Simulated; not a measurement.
# The cost of calculations on MoS2Cl2

MoS2Cl2 has 5 atoms, and is taken here with a charge of +1 and with spin multiplicity 2. A run at the PBE0-D4/def2-TZVP level (188 basis functions) finished in 2.4 s, on 4 threads of an AMD EPYC 9B45 (Zen 5), building on an earlier run. Every run below took under ten seconds.

Neighbour distances: Mo–Cl 2.26 Å, Mo–S 2.11 Å. Single points, run with an electronic-structure code. Settings: def2-TZVP (188 functions); unrestricted; no search from other starts; core potential; started from an earlier run. Each one ran with 4 threads of an AMD EPYC 9B45 (Zen 5).
- PBE-D4: 1.4 s; energy −1784.26140 hartree
- r²SCAN-D4: 3.0 s; energy −1784.84835 hartree
- PBE0-D4: 2.4 s; energy −1784.31238 hartree

No ratio to PBE-D4 is drawn for r²SCAN-D4 or PBE0-D4, because of a start from an earlier run.

The PBE0-D4 run was launched with `dft run in.yaml --threads 4 --pin off --events-out ev --progress --plain --max-ram 3916MiB`.

Each time is the wall time of a single run on a host shared with other jobs, which makes it rough. The program was a development build of December 2026, and later builds may differ in speed. The results hold for the settings shown, and need not be converged.
